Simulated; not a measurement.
Timings for PHTeS: HF and r²SCAN

PHTeS (SMILES P1=[SH][Te]1) has 4 atoms, and is taken here as neutral and with spin multiplicity 1. A run at the r²SCAN-D4/def2-SVP level (67 basis functions) finished in 1.2 s, on 2 threads of an Arm Neoverse V1. Every run below took under ten seconds.

Neighbour distances: Te–S 2.43 Å, P–Te 2.50 Å, P–S 2.14 Å, S–H 1.35 Å. Single points, computed with an electronic-structure code. Each run used 2 threads of an Arm Neoverse V1.

Method     Basis                    Energy (hartree)  Wall time  Notes
r²SCAN-D4  def2-SVP (67 functions)  −1007.93082       1.2 s      no search from other starts; core potential
HF         STO-3G (46 functions)    −7277.72983       0.34 s

No ratio is drawn from the two times, since the runs differ in settings.

The r²SCAN-D4/def2-SVP run was launched with:
    dft run input.yaml --threads 2 --pin off --max-ram 4350MiB --events-out events.jsonl --progress --plain --runs-dir runs

Each time is the wall time of a single run on a shared host, where other jobs can slow it. The program was a development build of December 2026, and later builds may differ in speed. Unless noted, its times include a search for a lower state from other starts. The results hold for the settings shown, and need not be converged.
